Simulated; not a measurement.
# What PBE and CCSD(T) cost for CH3OSSi

CH3OSSi has 7 atoms, and is taken here with a charge of +1 and with spin multiplicity 1. A run at the CCSD(T)/def2-TZVPP level (188 basis functions) finished in 34 s, on 2 threads of an AMD EPYC 7R13 (Zen 3).

Neighbour distances include: Si–S 2.25 Å, C–S 1.88 Å, C–O 1.26 Å, S–H 1.34 Å. Single points, computed with an electronic-structure code. Settings: def2-TZVPP (188 functions). Each run used 2 threads of an AMD EPYC 7R13 (Zen 3).

| Method | Energy (hartree) | Correlation energy (hartree) | HOMO–LUMO gap (eV) | Wall time | Notes |
| --- | --- | --- | --- | --- | --- |
| PBE-D4 | −802.04614 | – | – | 1.7 s |  |
| r²SCAN-D4 | −802.36469 | – | – | 3.0 s |  |
| B3LYP-D4 | −802.52919 | – | – | 2.3 s |  |
| PBE0-D4 | −802.09463 | – | 3.99 | 2.2 s |  |
| ωB97M-V | −802.40441 | – | – | 6.0 s |  |
| CCSD(T) | −801.34541 | −0.71838 | – | 34 s | 12 frozen orbitals |

At the same numerical settings on the same kind of machine, r²SCAN-D4 took about 1.8 times as long as PBE-D4, ωB97M-V about 3.5 times and CCSD(T) about 20 times.

The CCSD(T) run was launched with `dft run in.yaml --threads 2 --pin off --events-out ev --progress --plain --max-ram 4352MiB`.

Times are wall-clock times, each measured once on a host shared with other jobs, which makes it rough. The times of the program are those of a development build of December 2026. Unless noted, its times include a search for a lower state from other starts. The results hold for the settings shown, and need not be converged.
